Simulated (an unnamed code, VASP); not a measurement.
# The cost of calculations on Si24O46

The system is a supercell of composition Si24O46 with a charge of +2 per cell. A run at the HSE06 level (70 atoms, 1×1×1 k mesh) needed 9.6 min in VASP, on one NVIDIA H100 GPU and 4 MPI ranks on an AMD EPYC 7R13 (Zen 3).

Cell: 70 atoms, edges of 10.042, 10.042 and 11.019 Å, angles of 90°, 90° and 120°, 13.75 Å³ per atom. Single points with forces and stress, run with VASP 6.6.1. Settings: a 1×1×1 k mesh; no spin polarisation.

| Method | Basis | Largest force (eV/Å) | Wall time | Hardware | Notes |
| --- | --- | --- | --- | --- | --- |
| PBE | PAW (O, Si), 520 eV | 0.059 | 12 min | 1 MPI rank, virtual AMD Turin | also fields on a grid |
| r²SCAN | PAW (O, Si), 580 eV | 0.386 | 53 min | 1 MPI rank, virtual AMD Turin |  |
| HSE06 | PAW (O, Si), 520 eV | 0.490 | 9.6 min | 1 × NVIDIA H100 + 4 MPI ranks, AMD EPYC 7R13 (Zen 3) | PRECFOCK = Fast |

No ratio to PBE is drawn for r²SCAN or HSE06, since the runs differ in hardware or settings. The times of r²SCAN and HSE06 include a first step with PBE, which took 15 min and 1.9 min. A busy host probably lengthened the runs of PBE, r²SCAN and HSE06.

The cell is the same as above. Single points with forces, run with the unnamed code. Settings: a 1×1×1 k mesh; no spin polarisation. Each one ran with 8 threads of an Intel Xeon Platinum 8488C (Sapphire Rapids).

| Method | Basis | Gap (eV) | Largest force (eV/Å) | Notes |
| --- | --- | --- | --- | --- |
| PBE | PAW (an earlier set), 420 eV | 4.33 | 0.036 | started from an earlier run |
| r²SCAN | PAW (an earlier set), 500 eV | 4.99 | 0.426 |  |
| HSE06 | PAW (an earlier set), 420 eV | 6.02 | 0.537 | started from an earlier run; also populations and analysis of states |

No ratio to PBE is drawn for r²SCAN or HSE06, since the runs differ in settings. The gap is 1.69 eV wider with HSE06 than with PBE.

Each step of the HSE06 (VASP) run was launched with `mpirun -np 4 vasp_gam > vasp.out`.

Times are wall-clock times, each measured once on a shared host, where other jobs can slow it. Other jobs may have used the GPU too. The unnamed code was a development build of December 2026. Gaps lie between the cell's highest filled and lowest empty level on the k mesh. The 1×1×1 mesh is coarse, and a denser one would cost more. Results belong to these settings; their convergence is not shown here.
